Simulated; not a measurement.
# Si2N2H2 at 3 levels of theory: results, times and hardware

Si2N2H2 (SMILES [NH2+]=[Si]=[N+]=[Si-2]) has 6 atoms, and is taken here as neutral and with spin multiplicity 1. A run at the CCSD(T)/def2-TZVP level (148 basis functions) needed 25 s, on 1 thread of an Intel Xeon at 2.7 GHz.

Neighbour distances: Si–N 1.58 to 1.75 Å, N–H 1.02 Å. Single points, run with an electronic-structure code. Hardware for each run: 1 thread of an Intel Xeon at 2.7 GHz.

| Method | Basis | Energy (hartree) | Correlation energy (hartree) | HOMO–LUMO gap (eV) | Dipole (D) | Wall time | Notes |
| --- | --- | --- | --- | --- | --- | --- | --- |
| PBE0 | def2-TZVPD (178 functions) | −689.40250 | – | 4.25 | 2.03 | 6.3 s | also forces |
| CCSD(T) | def2-TZVP (148 functions) | −688.66745 | −0.65592 | – | – | 25 s | 12 frozen orbitals |

No ratio is drawn from the two times, since the runs differ in settings.

Another geometry was used too. Neighbour distances: Si–N 1.60 to 1.72 Å, N–H 1.01 Å. Single point, computed with an electronic-structure code. Settings: def2-SVP (74 functions); no search from other starts. r²SCAN-D4 took 1.5 s on 1 thread of an Intel Xeon at 2.7 GHz. Result: energy −689.32322 hartree, HOMO–LUMO gap 2.67 eV.

The CCSD(T)/def2-TZVP run was launched with `dft run input.yaml --threads 1 --pin off --max-ram 2610MiB --events-out events.jsonl --progress --plain --runs-dir runs`.

Times are wall-clock times, each measured once on a shared host, where other jobs can slow it. The times of the program are those of a development build of December 2026. Unless noted, its times include a search for a lower state from other starts. The results hold for the settings shown, and need not be converged.
